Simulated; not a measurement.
# The cost of calculations on C18H4F10S4

C18H4F10S4 (SMILES Fc1cc(-c2sc(C(F)(F)F)cc2F)sc1-c1cc(F)c(-c2cc(F)c(C(F)(F)F)s2)s1) has 36 atoms, and is taken here as neutral and with spin multiplicity 1. A run at the RPA@PBE/def2-SVP level (484 basis functions) took 12 s, on one NVIDIA H100 GPU and 2 threads of an AMD EPYC 7R13 (Zen 3), building on an earlier run. Every run below took under a minute.

Neighbour distances: C–S 1.74 to 1.76 Å, C–F 1.33 to 1.36 Å, C–C 1.38 to 1.50 Å, C–H 1.10 Å. Single points, computed with an electronic-structure code. Settings: no search from other starts. Each one ran with one NVIDIA H100 GPU and 2 threads of an AMD EPYC 7R13 (Zen 3).

| Method | Basis | Energy (hartree) | Correlation energy (hartree) | HOMO–LUMO gap (eV) | Dipole (D) | Wall time | Notes |
| --- | --- | --- | --- | --- | --- | --- | --- |
| PBE-D4 | def2-TZVP (1040 functions) | −3277.89407 | – | 1.75 | 3.77 | 9.5 s | density fitting; started from an earlier run; also forces |
| revPBE-D4 | def2-TZVP (1040 functions) | −3279.62880 | – | 1.75 | – | 7.5 s | density fitting; started from an earlier run |
| B97M-V | def2-TZVP (1040 functions) | −3279.54819 | – | 1.90 | – | 15 s | density fitting; started from an earlier run |
| r²SCAN-D4 | def2-TZVP (1040 functions) | −3279.40336 | – | 1.88 | 3.99 | 10 s | density fitting; started from an earlier run; also forces |
| HF | 6-31G (312 functions) | −3267.55841 | – | 7.53 | – | 3.2 s |  |
| B3LYP-D4 | def2-TZVP (1040 functions) | −3280.37892 | – | 2.78 | – | 8.0 s | density fitting; started from an earlier run |
| PBE0-D4 | def2-TZVP (1040 functions) | −3278.01004 | – | 3.07 | – | 8.5 s | density fitting; started from an earlier run |
| MP2 | def2-SVP (484 functions) | −3271.21298 | −4.67735 | – | – | 13 s | 48 frozen orbitals; started from an earlier run |
| RPA@PBE | def2-SVP (484 functions) | −3273.17708 | −6.92566 | – | – | 12 s | 48 frozen orbitals; started from an earlier run |

No ratio to PBE-D4/def2-TZVP is drawn for the higher levels, because of different settings or a start from an earlier run.

The RPA@PBE/def2-SVP run was launched with `dft run in.yaml --threads 2 --pin off --events-out ev --progress --plain --max-ram 32768MiB --backend cuda --devices 0, --max-vram 18GiB`.

Each time is the wall time of a single run on a shared host, where other jobs can slow it. Other jobs may have used the GPU too. The times of the program are those of a development build of December 2026. Results belong to these settings; their convergence is not shown here.
